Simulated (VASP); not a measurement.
Zn2Ga6N6O2 at 2 levels of theory: results, times and hardware

The system is an interface cell of composition Zn2Ga6N6O2. A run at the HSE06 level (16 atoms, 3×4×1 k mesh) needed 50 min in VASP, on one NVIDIA H100 GPU and 4 MPI ranks on an AMD EPYC 7R13 (Zen 3).

Cell: 16 atoms, edges of 5.262, 3.230 and 10.978 Å, angles of 90°. Single points with forces and stress, computed with VASP 6.6.1. Settings: plane waves to 520 eV with PAW (Ga_d, N, O, Zn); no spin polarisation.

Method  k mesh  Gap (eV)  Largest force (eV/Å)  Wall time  Hardware                                              Notes
PBEsol  4×6×2   1.41      0.057                 7.0 min    1 MPI rank, AMD EPYC (Zen 5)
HSE06   3×4×1   2.74      0.212                 50 min     1 × NVIDIA H100 + 4 MPI ranks, AMD EPYC 7R13 (Zen 3)  PRECFOCK = Fast

No ratio is drawn from the two times, since the runs differ in hardware and settings. The time of HSE06 includes a first step with PBE, which took 97 s. A busy host probably lengthened the run of HSE06.

Each step of the HSE06 run was launched with:
    mpirun -np 4 vasp_std > vasp.out

Each time is the wall time of a single run on a host shared with other jobs, which makes it rough. Other jobs may have used the GPU too. Gaps lie between the cell's highest filled and lowest empty level on the k mesh. The results hold for the settings shown, and need not be converged.
